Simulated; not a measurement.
# Timings for C3H7Cl2InO: PBE, B3LYP and more

C3H7Cl2InO has 14 atoms, and is taken here with a charge of −1 and with spin multiplicity 2. A run at the B3LYP-D4/def2-TZVPD level (362 basis functions) took 9.0 s, on one NVIDIA H100 GPU and 2 threads of an AMD EPYC 7R13 (Zen 3), building on an earlier run.

Neighbour distances include: In–Cl 2.32 to 2.34 Å, In–O 1.98 Å, C–O 1.42 Å, C–C 1.52 Å. Single points, run with an electronic-structure code. Settings: def2-TZVPD (362 functions); unrestricted; no search from other starts; core potential. Each run used one NVIDIA H100 GPU and 2 threads of an AMD EPYC 7R13 (Zen 3).

| Method | Energy (hartree) | Wall time | Notes |
| --- | --- | --- | --- |
| PBE-D4 | −1303.95293 | 12 s | started from an earlier run |
| B3LYP-D4 | −1304.68272 | 9.0 s | started from an earlier run |
| PBE0-D4 | −1304.03842 | 8.0 s |  |

No ratio to PBE-D4 is drawn for B3LYP-D4 or PBE0-D4, because of different settings or a start from an earlier run. The highest filled level lies above zero in at least one run, where the extra charge is then held only by the finite basis.

The B3LYP-D4 run was launched with `dft run in.yaml --threads 2 --pin off --events-out ev --progress --plain --max-ram 32768MiB --backend cuda --devices 0, --max-vram 18GiB`.

Each time is the wall time of a single run on a shared host, where other jobs can slow it. Other jobs may have used the GPU too. The times of the program are those of a development build of December 2026. The results hold for the settings shown, and need not be converged.
